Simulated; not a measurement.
# C5H9NO2 at 3 levels of theory: results, times and hardware

C5H9NO2 (SMILES CC(C=O)CC(N)=O) has 17 atoms, and is taken here as neutral and with spin multiplicity 1. A run at the CCSD(T)/def2-SVP level (157 basis functions) finished in 64 s, on 4 threads of an Arm Neoverse V1. Every run below took under five minutes.

Neighbour distances include: C–O 1.21 to 1.22 Å, C–N 1.36 Å, C–C 1.51 to 1.54 Å, N–H 1.01 to 1.02 Å. Single points, computed with an electronic-structure code. Each run used 4 threads of an Arm Neoverse V1.

| Method | Basis | Energy (hartree) | Correlation energy (hartree) | Wall time | Notes |
| --- | --- | --- | --- | --- | --- |
| MP2 | def2-TZVPP (374 functions) | −400.43124 | −1.49956 | 13 s | 8 frozen orbitals |
| CCSD(T) | def2-SVP (157 functions) | −399.78636 | −1.31425 | 64 s | 8 frozen orbitals |

No ratio is drawn from the two times, since the runs differ in settings.

Another geometry was used too. Neighbour distances include: C–O 1.20 to 1.21 Å, C–N 1.35 Å, C–C 1.50 to 1.54 Å, N–H 1.01 Å. Single point, computed with an electronic-structure code. Settings: def2-SVP (157 functions); no search from other starts. r²SCAN-D4 took 2.3 s on 4 threads of an Arm Neoverse V1. Result: energy −400.64792 hartree.

The CCSD(T)/def2-SVP run was launched with `dft run input.yaml --threads 4 --pin off --max-ram 7830MiB --events-out events.jsonl --progress --plain --runs-dir runs`.

Times are wall-clock times, each measured once on a shared host, where other jobs can slow it. The times of the program are those of a development build of December 2026. Unless noted, its times include a search for a lower state from other starts. The results hold for the settings shown, and need not be converged.
